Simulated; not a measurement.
# Timings for PbBr2: PBE, RPA@PBE and more

PbBr2 has 3 atoms, and is taken here as neutral and with spin multiplicity 5, which need not be its ground state. A run at the RPA@PBE/def2-TZVP level (146 basis functions) took 12 s, on 4 threads of an AMD EPYC 7B13 (Zen 3), building on an earlier run.

No bond of normal length joins Pb, Br and Br, which come within 3.50 Å. Single points, computed with an electronic-structure code. Settings: def2-TZVP (146 functions); unrestricted; no search from other starts; core potential; started from an earlier run. Each one ran with 4 threads of an AMD EPYC 7B13 (Zen 3).

| Method | Energy (hartree) | Correlation energy (hartree) | Wall time | Notes |
| --- | --- | --- | --- | --- |
| PBE-D4 | −5340.32096 | – | 8.5 s |  |
| revPBE-D4 | −5340.71090 | – | 8.0 s |  |
| r²SCAN-D4 | −5341.12451 | – | 31 s |  |
| B3LYP-D4 | −5341.20005 | – | 16 s |  |
| PBE0-D4 | −5340.47336 | – | 9.0 s |  |
| ωB97M-V | −5340.70993 | – | 66 s |  |
| MP2 | −5337.48556 | −0.85342 | 9.5 s | 22 frozen orbitals |
| RPA@PBE | −5337.81439 | −1.22674 | 12 s | 22 frozen orbitals |

No ratio to PBE-D4 is drawn for the higher levels, because of a start from an earlier run.

The RPA@PBE run was launched with `dft run in.yaml --threads 4 --pin off --events-out ev --progress --plain --max-ram 3916MiB`.

Times are wall-clock times, each measured once on a shared host, where other jobs can slow it. The program was a development build of December 2026, and later builds may differ in speed. Results belong to these settings; their convergence is not shown here.
